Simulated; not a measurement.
CH4F2SiSn at 2 levels of theory: results, times and hardware

CH4F2SiSn (SMILES [CH3][Sn]([F])=[SiH]F) has 9 atoms, and is taken here as neutral and with spin multiplicity 1. A run at the r²SCAN-D4/def2-SVP level (106 basis functions) needed 1.1 s, on 2 threads of an Intel Xeon 6975P-C (Granite Rapids). Every run below took under ten seconds.

Neighbour distances include: Sn–Si 2.95 Å, Sn–F 2.11 Å, Sn–C 2.32 Å, Si–F 1.64 Å. Single points, computed with an electronic-structure code. Hardware for each run: 2 threads of an Intel Xeon 6975P-C (Granite Rapids).

Method     Basis                     Energy (hartree)  HOMO–LUMO gap (eV)  Wall time  Notes
r²SCAN-D4  def2-SVP (106 functions)  −743.65280        1.55                1.1 s      no search from other starts; core potential
HF         STO-3G (55 functions)     −6484.59261       –                   0.46 s

No cost ratio is given, since the runs differ in settings.

The r²SCAN-D4/def2-SVP run was launched with:
    dft run input.yaml --threads 2 --pin off --max-ram 4350MiB --events-out events.jsonl --progress --plain --runs-dir runs

Times are wall-clock times, each measured once on a shared host, where other jobs can slow it. The times of the program are those of a development build of December 2026. Unless noted, its times include a search for a lower state from other starts. The results hold for the settings shown, and need not be converged.
